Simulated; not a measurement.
What BLYP and PBE0 cost for C4H9B

C4H9B has 14 atoms, and is taken here with a charge of +1 and with spin multiplicity 2. A run at the PBE0/def2-TZVPD level (266 basis functions) took 16 s, on 4 threads of an Arm Neoverse V2.

Neighbour distances: C–C 1.35 to 1.49 Å, B–C 1.52 Å, C–H 1.09 to 1.10 Å, B–H 1.20 Å. Single points with forces, run with an electronic-structure code. Settings: restricted open-shell. Hardware for each run: 4 threads of an Arm Neoverse V2.

Method       Basis                         Energy (hartree)  Wall time
BLYP-D3(BJ)  x2c-TZVPPall (281 functions)  −182.36012        34 s
PBE0         def2-TZVPD (266 functions)    −182.13236        16 s

No cost ratio is given, since the runs differ in settings.

The PBE0/def2-TZVPD run was launched with:
    dft run in.yaml --threads 4 --pin off --events-out ev --progress --plain --max-ram 10444MiB

Each time is the wall time of a single run on a host shared with other jobs, which makes it rough. The program was a development build of December 2026, and later builds may differ in speed. Unless noted, its times include a search for a lower state from other starts. Results belong to these settings; their convergence is not shown here.
